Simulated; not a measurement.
# C5H9F2N: results and run times by method

C5H9F2N (SMILES CC(=N)C(CF)CF) has 17 atoms, and is taken here as neutral and with spin multiplicity 1. A run at the r²SCAN-D4/def2-SVP level (157 basis functions) finished in 2.2 s, on 4 threads of an Arm Neoverse V1. Every run below took under ten seconds.

Neighbour distances include: C–F 1.37 Å, C–N 1.26 Å, C–C 1.50 to 1.53 Å, N–H 1.02 Å. Single points, computed with an electronic-structure code. Each one ran with 4 threads of an Arm Neoverse V1.
- r²SCAN-D4 (def2-SVP, 157 functions; no search from other starts): 2.2 s; energy −449.78697 hartree
- HF (STO-3G, 49 functions): 0.24 s; energy −442.04485 hartree

No cost ratio is given, since the runs differ in settings.

The r²SCAN-D4/def2-SVP run was launched with `dft run input.yaml --threads 4 --pin off --max-ram 7830MiB --events-out events.jsonl --progress --plain --runs-dir runs`.

Times are wall-clock times, each measured once on a shared host, where other jobs can slow it. The program was a development build of December 2026, and later builds may differ in speed. Unless noted, its times include a search for a lower state from other starts. The results hold for the settings shown, and need not be converged.
